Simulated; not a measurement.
# What LDA and CCSD(T) cost for C2H9BSSi

C2H9BSSi (SMILES BCS[SiH2]C) has 14 atoms, and is taken here as neutral and with spin multiplicity 1. A run at the CCSD(T)/def2-TZVPP level (303 basis functions) needed 7.2 min, on 4 threads of an Intel Xeon Platinum 8375C (Ice Lake). Every run below took under ten minutes.

Neighbour distances include: Si–S 2.13 Å, C–S 1.82 Å, Si–C 1.87 Å, B–C 1.55 Å. Single points, run with an electronic-structure code. Each one ran with 4 threads of an Intel Xeon Platinum 8375C (Ice Lake).

| Method | Basis | Energy (hartree) | Correlation energy (hartree) | HOMO–LUMO gap (eV) | Dipole (D) | Wall time | Notes |
| --- | --- | --- | --- | --- | --- | --- | --- |
| LDA | def2-TZVPP (303 functions) | −790.61010 | – | 2.80 | – | 1.9 s |  |
| BLYP-D4 | def2-TZVPP (303 functions) | −794.17290 | – | 2.97 | – | 2.7 s |  |
| B97M-V | def2-TZVPP (303 functions) | −794.06834 | – | 3.67 | – | 9.0 s |  |
| r²SCAN-D4 | def2-TZVPP (303 functions) | −794.10622 | – | 3.65 | 2.08 | 4.8 s | also forces |
| HSE06-D4 | def2-TZVPP (303 functions) | −793.81468 | – | 4.44 | – | 3.7 s |  |
| PBE0-D4 | def2-TZVPP (303 functions) | −793.83689 | – | 5.22 | – | 4.2 s |  |
| r²SCAN0-D4 | def2-TZVPP (303 functions) | −794.09447 | – | 5.63 | – | 5.0 s |  |
| B2PLYP | def2-TZVPP (303 functions) | −793.87081 | – | – | – | 7.0 s | 13 frozen orbitals |
| MP2 | def2-QZVPP (581 functions) | −793.03318 | −0.80916 | – | – | 29 s | 13 frozen orbitals |
| RPA@PBE | def2-TZVPP (303 functions) | −793.48554 | −1.34525 | – | – | 6.5 s | 13 frozen orbitals |
| CCSD(T) | def2-TZVPP (303 functions) | −793.05737 | −0.85876 | – | – | 7.2 min | 13 frozen orbitals |

On like hardware and at like settings, B2PLYP/def2-TZVPP took about 3.7 times as long as LDA/def2-TZVPP, RPA@PBE/def2-TZVPP about 3.4 times and CCSD(T)/def2-TZVPP about 230 times. No ratio to LDA/def2-TZVPP is drawn for r²SCAN-D4/def2-TZVPP or MP2/def2-QZVPP, since the runs differ in settings.

The CCSD(T)/def2-TZVPP run was launched with `dft run in.yaml --threads 4 --pin off --events-out ev --progress --plain --max-ram 10444MiB`.

Each time is the wall time of a single run on a shared host, where other jobs can slow it. The times of the program are those of a development build of December 2026. Unless noted, its times include a search for a lower state from other starts. Results belong to these settings; their convergence is not shown here.
